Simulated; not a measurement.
The cost of calculations on B3N3H6SO

B3N3H6SO (SMILES OB1NBNB(S)N1) has 14 atoms, and is taken here as neutral and with spin multiplicity 1. A run at the CCSD(T)/def2-SVP level (146 basis functions) needed 58 s, on 2 threads of an Arm Neoverse V2. Every run below took under a minute.

Neighbour distances include: B–S 1.84 Å, B–O 1.37 Å, B–N 1.42 to 1.44 Å, S–H 1.35 Å. Single points, run with an electronic-structure code. Each one ran with 2 threads of an Arm Neoverse V2.

Method   Basis                       Energy (hartree)  Correlation energy (hartree)  Wall time  Notes
MP2      def2-TZVPP (343 functions)  −715.09792        −1.30797                      16 s       12 frozen orbitals
CCSD(T)  def2-SVP (146 functions)    −714.42533        −1.13282                      58 s       12 frozen orbitals

No cost ratio is given, since the runs differ in settings.

Another geometry was used too. Neighbour distances include: B–S 1.82 Å, B–O 1.36 Å, B–N 1.41 to 1.43 Å, S–H 1.33 Å. Single point, computed with an electronic-structure code. Settings: def2-SVP (146 functions); no search from other starts. r²SCAN-D4 took 3.3 s on 2 threads of an Arm Neoverse V2. Result: energy −715.62280 hartree, HOMO–LUMO gap 6.18 eV.

The CCSD(T)/def2-SVP run was launched with:
    dft run input.yaml --threads 2 --pin off --max-ram 5220MiB --events-out events.jsonl --progress --plain --runs-dir runs

Times are wall-clock times, each measured once on a shared host, where other jobs can slow it. The program was a development build of December 2026, and later builds may differ in speed. Unless noted, its times include a search for a lower state from other starts. The results hold for the settings shown, and need not be converged.
